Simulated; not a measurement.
# Timings for C6H18Br2P2Pd: PBE, PBE0 and more

C6H18Br2P2Pd has 29 atoms, and is taken here with a charge of −1 and with spin multiplicity 2. A run at the PBE0-D4/def2-SVP level (305 basis functions) took 44 s, on 6 threads of an Intel Xeon at 2.5 GHz. Every run below took under a minute.

Neighbour distances: Pd–Br 2.47 Å, Pd–P 2.33 Å, C–P 1.84 Å, C–H 1.11 Å. Single points, computed with an electronic-structure code. Settings: def2-SVP (305 functions); unrestricted; no search from other starts; core potential. Hardware for each run: 6 threads of an Intel Xeon at 2.5 GHz.
- PBE-D4 (started from an earlier run): 20 s; energy −6196.19879 hartree
- r²SCAN-D4 (started from an earlier run): 39 s; energy −6197.43288 hartree
- PBE0-D4: 44 s; energy −6196.46515 hartree

No ratio to PBE-D4 is drawn for r²SCAN-D4 or PBE0-D4, because of different settings or a start from an earlier run. The highest filled level lies above zero in at least one run, where the extra charge is then held only by the finite basis.

The PBE0-D4 run was launched with `dft run in.yaml --threads 6 --pin off --events-out ev --progress --plain --max-ram 7833MiB`.

Each time is the wall time of a single run on a host shared with other jobs, which makes it rough. The times of the program are those of a development build of December 2026. Results belong to these settings; their convergence is not shown here.
